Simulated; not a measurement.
# Timings for HfIn4SiO6: PBE and r²SCAN

The system is a crystal of composition HfIn4SiO6. A run at the r²SCAN level (12 atoms, 8×8×8 k mesh) took 5.5 min, on 1 thread of an Arm Neoverse V2.

Cell: 12 atoms, space group C2/m, edges of 8.480, 8.480 and 4.833 Å, angles of 93.4°, 93.4° and 146.9°, 15.47 Å³ per atom. Single points with forces and stress, run with an electronic-structure code. Settings: no spin polarisation.

| Method | Basis | k mesh | Gap (eV) | Pressure (GPa) | Largest force (eV/Å) | Wall time | Hardware |
| --- | --- | --- | --- | --- | --- | --- | --- |
| PBE | PAW, 420 eV | 4×4×4 | 0.27 | 0.0 | 0.086 | 3.9 s | 5 threads, Intel Xeon Platinum 8488C (Sapphire Rapids) |
| r²SCAN | PAW, 500 eV | 8×8×8 | none | −4.6 | 0.296 | 5.5 min | 1 thread, Arm Neoverse V2 |

No cost ratio is given, since the runs differ in hardware and settings.

The r²SCAN run was launched with `dft run input.yaml --threads 1 --pin off --max-ram 2816MiB --backend cpu --events-out ev --progress --plain --runs-dir out`.

Times are wall-clock times, each measured once on a host shared with other jobs, which makes it rough. The program was a development build of December 2026, and later builds may differ in speed. Gaps are read on the k mesh, which can miss the band edges. The results hold for the settings shown, and need not be converged.
